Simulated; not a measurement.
# C2H9OSb at 10 levels of theory: results, times and hardware

C2H9OSb (SMILES CCO.[SbH3]) has 13 atoms, and is taken here as neutral and with spin multiplicity 1. A run at the CCSD(T)/def2-TZVPPD level (323 basis functions) finished in 11 s, on one NVIDIA H100 GPU and 2 threads of an AMD EPYC 7R13 (Zen 3). Every run below took under a minute.

Neighbour distances include: C–O 1.42 Å, C–C 1.51 Å, Sb–H 1.71 to 1.72 Å, O–H 0.96 Å. No bond of normal length joins C2H6O and SbH3, which come within 2.82 Å. Single points, computed with an electronic-structure code. Settings: core potential.

| Method | Basis | Energy (hartree) | Correlation energy (hartree) | Wall time | Hardware | Notes |
| --- | --- | --- | --- | --- | --- | --- |
| BLYP-D4 | def2-TZVPPD (323 functions) | −397.03545 | – | 2.7 s | 1 × NVIDIA H100 + 2 threads, AMD EPYC 7R13 (Zen 3) |  |
| PBE-D4 | def2-TZVPPD (323 functions) | −396.93673 | – | 3.2 s | 1 × NVIDIA H100 + 2 threads, AMD EPYC 7R13 (Zen 3) |  |
| B97M-V | def2-TZVPPD (323 functions) | −397.11846 | – | 3.9 s | 1 × NVIDIA H100 + 2 threads, AMD EPYC 7R13 (Zen 3) |  |
| r²SCAN-D4 | def2-TZVPPD (323 functions) | −397.14117 | – | 3.2 s | 1 × NVIDIA H100 + 2 threads, AMD EPYC 7R13 (Zen 3) |  |
| B3LYP-D4 | def2-TZVPPD (323 functions) | −397.24708 | – | 3.1 s | 1 × NVIDIA H100 + 2 threads, AMD EPYC 7R13 (Zen 3) |  |
| HSE06-D4 | def2-TZVPPD (323 functions) | −396.95389 | – | 2.6 s | 1 × NVIDIA H100 + 2 threads, AMD EPYC 7R13 (Zen 3) |  |
| ωB97M-V | def2-TZVPPD (323 functions) | −397.00970 | – | 6.0 s | 1 × NVIDIA H100 + 2 threads, AMD EPYC 7R13 (Zen 3) |  |
| B2PLYP | def2-TZVPPD (323 functions) | −396.79672 | – | 4.9 s | 1 × NVIDIA H100 + 2 threads, AMD EPYC 7R13 (Zen 3) | 7 frozen orbitals |
| MP2 | def2-QZVPPD (577 functions) | −396.39571 | −1.25619 | 4.5 s | 1 × NVIDIA H100 + 2 threads, AMD EPYC 7R13 (Zen 3) | 7 frozen orbitals |
| CCSD(T) | def2-SVP (113 functions) | −395.63535 | −0.69663 | 14 s | 2 threads, AMD EPYC 7R13 (Zen 3) | 7 frozen orbitals |
| CCSD(T) | def2-TZVPPD (323 functions) | −396.18123 | −1.05054 | 11 s | 1 × NVIDIA H100 + 2 threads, AMD EPYC 7R13 (Zen 3) | 7 frozen orbitals |

No ratio to PBE-D4/def2-TZVPPD is drawn for the higher levels, because of different hardware or settings or a GPU on a shared host.

The CCSD(T)/def2-TZVPPD run was launched with `dft run in.yaml --threads 2 --pin off --events-out ev --progress --plain --max-ram 22528MiB --backend cuda --devices 0, --max-vram 18GiB`.

Times are wall-clock times, each measured once on a shared host, where other jobs can slow it. Other jobs may have used the GPU too. The times of the program are those of a development build of December 2026. Unless noted, its times include a search for a lower state from other starts. Results belong to these settings; their convergence is not shown here.
